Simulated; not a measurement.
# CH3Si2: results and run times by method

CH3Si2 (SMILES [CH2][SiH]=[Si]) has 6 atoms, and is taken here as neutral and with spin multiplicity 2. A run at the r²SCAN-D4/def2-SVP level (65 basis functions) needed 5.7 s, on 1 thread of an Arm Neoverse V2. Every run below took under ten seconds.

Neighbour distances: Si–Si 2.23 Å, Si–C 1.77 Å, Si–H 1.51 Å, C–H 1.08 Å. Single points, computed with an electronic-structure code. Settings: unrestricted. Each run used 1 thread of an Arm Neoverse V2.
- r²SCAN-D4 (def2-SVP, 65 functions; no search from other starts): 5.7 s; energy −618.46030 hartree
- HF (STO-3G, 26 functions): 0.56 s; energy −610.18684 hartree

No ratio is drawn from the two times, since the runs differ in settings. ⟨S²⟩ of the unrestricted determinant reaches 1.32, against 0.75 for a pure spin state.

The r²SCAN-D4/def2-SVP run was launched with `dft run input.yaml --threads 1 --pin off --max-ram 2610MiB --events-out events.jsonl --progress --plain --runs-dir runs`.

Times are wall-clock times, each measured once on a shared host, where other jobs can slow it. The times of the program are those of a development build of December 2026. Unless noted, its times include a search for a lower state from other starts. Results belong to these settings; their convergence is not shown here.
